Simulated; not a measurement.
# What PBE and PBE0 cost for C3H6Cl6Sn3

C3H6Cl6Sn3 has 18 atoms, and is taken here as neutral and with spin multiplicity 3, which need not be its ground state. A run at the PBE0-D4/def2-SVP level (258 basis functions) needed 41 s, on 4 threads of an Arm Neoverse V2. Every run below took under a minute.

Neighbour distances: Sn–Cl 2.35 to 2.38 Å, Sn–C 2.14 to 2.16 Å, C–H 1.10 Å. Single points, run with an electronic-structure code. Settings: def2-SVP (258 functions); unrestricted; no search from other starts; core potential. Hardware for each run: 4 threads of an Arm Neoverse V2.
- PBE-D4 (started from an earlier run): 16 s; energy −3519.95055 hartree
- r²SCAN-D4 (started from an earlier run): 48 s; energy −3521.22868 hartree
- PBE0-D4: 41 s; energy −3520.19647 hartree

No ratio to PBE-D4 is drawn for r²SCAN-D4 or PBE0-D4, because of different settings or a start from an earlier run.

The PBE0-D4 run was launched with `dft run in.yaml --threads 4 --pin off --events-out ev --progress --plain --max-ram 6963MiB`.

Each time is the wall time of a single run on a host shared with other jobs, which makes it rough. The times of the program are those of a development build of December 2026. Results belong to these settings; their convergence is not shown here.
